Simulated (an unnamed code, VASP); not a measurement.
# How long does HSE06 take for SiC?

The system is a periodic cell of composition SiC. A run at the HSE06 level (32 atoms, 1×1×1 shifted k mesh) took 3.2 min in VASP, with 1 MPI rank on an AMD EPYC (Zen 5). Every run below took under five minutes.

Cell: 32 atoms, space group F-43m, edges of 7.586 Å, angles of 109.5°, 10.50 Å³ per atom. Single points, run with VASP 6.6.1. Settings: no spin polarisation.

| Method | Basis | k mesh | Gap (eV) | Pressure (GPa) | Wall time | Hardware | Notes |
| --- | --- | --- | --- | --- | --- | --- | --- |
| PBE | PAW (C, Si), 700 eV | 1×1×1 shifted | 4.28 | 0.3 | 1.8 min | 1 MPI rank, AMD EPYC (Zen 5) | symmetry off |
| r²SCAN | PAW (C, Si), 770 eV | 1×1×1 shifted | 4.77 | −3.4 | 4.5 min | 1 MPI rank, Intel Xeon | symmetry off; also fields on a grid |
| HSE06 | PAW (C, Si), 520 eV | 1×1×1 shifted | 5.49 | −5.2 | 3.2 min | 1 MPI rank, AMD EPYC (Zen 5) | PRECFOCK = Fast; symmetry off |
| PBE0 | PAW (C, Si), 520 eV | 1×1×1 | 3.18 | −4.1 | 2.4 min | 1 MPI rank, Intel Xeon | PRECFOCK = Fast; also fields on a grid |

No ratio to PBE is drawn for r²SCAN, HSE06 or PBE0, since the runs differ in hardware or settings. The times of r²SCAN, HSE06 and PBE0 include a first step with PBE, which took 76 s, 40 s and 45 s.

The cell is the same as above. Single points with forces, computed with the unnamed code. Settings: no spin polarisation.

| Method | Basis | k mesh | Gap (eV) | Hardware |
| --- | --- | --- | --- | --- |
| PBE | PAW (an earlier set), 420 eV | 2×2×2 shifted | 2.69 | 8 threads, AMD EPYC 9R45 (Zen 5) |
| r²SCAN | PAW (an earlier set), 500 eV | 1×1×1 shifted | 4.75 | 8 threads, AMD EPYC 9R45 (Zen 5) |
| r²SCAN | PAW (an earlier set), 500 eV | 1×1×1 shifted | 4.75 | 1 × NVIDIA H100 + 2 threads, AMD EPYC 7R13 (Zen 3) |

No ratio to PBE is drawn for r²SCAN (CPU) or r²SCAN (GPU), since the runs differ in hardware or settings.

Each step of the HSE06 run was launched with `mpirun -np 1 vasp_std > vasp.out`.

Each time is the wall time of a single run on a shared host, where other jobs can slow it. Gaps are read on the k mesh, which can miss the band edges. The 1×1×1 mesh is coarse, and a denser one would cost more. The results hold for the settings shown, and need not be converged.
